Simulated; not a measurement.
# CH11GeNSi2 at 2 levels of theory: results, times and hardware

CH11GeNSi2 has 16 atoms, and is taken here with a charge of +1 and with spin multiplicity 2. A run at the LC-ωPBE/def2-TZVPD level (313 basis functions) needed 13 s, on 4 threads of an Arm Neoverse V2. Every run below took under a minute.

Neighbour distances include: Ge–N 1.85 Å, Si–N 1.73 Å, Si–C 1.86 Å, Ge–H 1.54 Å. Single points, run with an electronic-structure code. Settings: unrestricted. Each run used 4 threads of an Arm Neoverse V2.
- SVWN5 (6-31G*, 118 functions; also forces): 2.5 s; energy −2748.50755 hartree
- LC-ωPBE (def2-TZVPD, 313 functions): 13 s; energy −2754.72679 hartree

No cost ratio is given, since the runs differ in settings.

The LC-ωPBE/def2-TZVPD run was launched with `dft run in.yaml --threads 4 --pin off --events-out ev --progress --plain --max-ram 11315MiB`.

Times are wall-clock times, each measured once on a shared host, where other jobs can slow it. The program was a development build of December 2026, and later builds may differ in speed. Unless noted, its times include a search for a lower state from other starts. The results hold for the settings shown, and need not be converged.
